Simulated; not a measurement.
# How long does PBE0 take for CH7AlBeSi?

CH7AlBeSi (SMILES [BeH][CH]([AlH2])[SiH3]) has 11 atoms, and is taken here as neutral and with spin multiplicity 3, which need not be its ground state. A run at the PBE0/def2-TZVPD level (208 basis functions) took 22 s, on 2 threads of an Arm Neoverse V1. Every run below took under a minute.

Neighbour distances include: Si–C 1.88 Å, Al–C 1.94 Å, Be–C 1.66 Å, Si–H 1.50 Å. Single point, run with an electronic-structure code. Settings: def2-TZVPD (208 functions); unrestricted. PBE0 took 22 s on 2 threads of an Arm Neoverse V1. Result: energy −588.50522 hartree.

Another geometry was used too. Neighbour distances include: Si–C 1.91 Å, Al–C 1.97 Å, Be–C 1.69 Å, Si–H 1.47 to 1.48 Å. Single point, run with an electronic-structure code. Settings: def2-SVP (94 functions); unrestricted; no search from other starts. r²SCAN-D4 took 4.8 s on 2 threads of an Arm Neoverse V1. Result: energy −588.48513 hartree.

The PBE0/def2-TZVPD run was launched with `dft run input.yaml --threads 2 --pin off --max-ram 4350MiB --events-out events.jsonl --progress --plain --runs-dir runs`.

Times are wall-clock times, each measured once on a host shared with other jobs, which makes it rough. The times of the program are those of a development build of December 2026. Unless noted, its times include a search for a lower state from other starts. The results hold for the settings shown, and need not be converged.
